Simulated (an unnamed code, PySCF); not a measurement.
C5H11ClO at 5 levels of theory: results, times and hardware

C5H11ClO (SMILES CCC(CO)CCl) has 18 atoms, and is taken here as neutral and with spin multiplicity 1. A run at the CCSD(T)/def2-SVP level (157 basis functions) finished in 49 s in the unnamed code, on 4 threads of an Arm Neoverse V1.

Neighbour distances include: C–Cl 1.78 Å, C–O 1.41 Å, C–C 1.52 to 1.54 Å, O–H 0.96 Å. NMR calculations, run with PySCF 2.14.0 (with in-house routines). Settings: pcSseg-1 (181 functions); density fitting. Hardware for each run: 1 thread of an Arm Neoverse V1.

Method  Mean C shielding (ppm)  Mean H shielding (ppm)  HOMO–LUMO gap (eV)  Notes
BLYP    132.7                   29.60                   6.27                continuum solvent, chloroform
B3LYP   138.2                   29.80                   8.32                also field gradients

Another geometry was used too. Neighbour distances include: C–Cl 1.81 Å, C–O 1.41 Å, C–C 1.52 to 1.53 Å, O–H 0.96 Å. Single points, run with the unnamed code. Hardware for each run: 4 threads of an Arm Neoverse V1.

Method   Basis                       Energy (hartree)  Correlation energy (hartree)  Wall time  Notes
MP2      def2-TZVPP (382 functions)  −731.52960        −1.30815                      13 s       11 frozen orbitals
CCSD(T)  def2-SVP (157 functions)    −730.91104        −1.15222                      49 s       11 frozen orbitals

No ratio is drawn from the two times, since the runs differ in settings.

Another geometry was used too. Neighbour distances include: C–Cl 1.78 Å, C–O 1.41 Å, C–C 1.52 to 1.53 Å, O–H 0.96 Å. Single point, run with the unnamed code. Settings: def2-SVP (157 functions); no search from other starts. r²SCAN-D4 took 2.6 s on 4 threads of an Arm Neoverse V1. Result: energy −732.04154 hartree.

The CCSD(T)/def2-SVP run was launched with:
    dft run input.yaml --threads 4 --pin off --max-ram 7830MiB --events-out events.jsonl --progress --plain --runs-dir runs

Each time is the wall time of a single run on a shared host, where other jobs can slow it. The times of the unnamed code are those of a development build of December 2026. Unless noted, its times include a search for a lower state from other starts. Results belong to these settings; their convergence is not shown here.
